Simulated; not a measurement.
# The cost of calculations on Ga4N4H4Cl4

Ga4N4H4Cl4 has 16 atoms, and is taken here with a charge of +1 and with spin multiplicity 2. A run at the B3LYP-D4/def2-TZVP level (488 basis functions) finished in 8.5 s, on one NVIDIA H100 GPU and 2 threads of an AMD EPYC 7R13 (Zen 3), building on an earlier run. Every run below took under a minute.

Neighbour distances: Ga–Ga 2.85 Å, Ga–Cl 2.16 Å, Ga–N 1.99 Å, N–H 1.03 Å. Single points, computed with an electronic-structure code. Settings: def2-TZVP (488 functions); unrestricted; no search from other starts; density fitting. Each one ran with one NVIDIA H100 GPU and 2 threads of an AMD EPYC 7R13 (Zen 3).

| Method | Energy (hartree) | Wall time | Notes |
| --- | --- | --- | --- |
| PBE-D4 | −9759.80760 | 8.5 s | started from an earlier run |
| B3LYP-D4 | −9762.21769 | 8.5 s | started from an earlier run |
| PBE0-D4 | −9760.09794 | 15 s |  |

No ratio to PBE-D4 is drawn for B3LYP-D4 or PBE0-D4, because of different settings or a start from an earlier run.

The B3LYP-D4 run was launched with `dft run in.yaml --threads 2 --pin off --events-out ev --progress --plain --max-ram 32768MiB --backend cuda --devices 0, --max-vram 18GiB`.

Times are wall-clock times, each measured once on a host shared with other jobs, which makes it rough. Other jobs may have used the GPU too. The program was a development build of December 2026, and later builds may differ in speed. The results hold for the settings shown, and need not be converged.
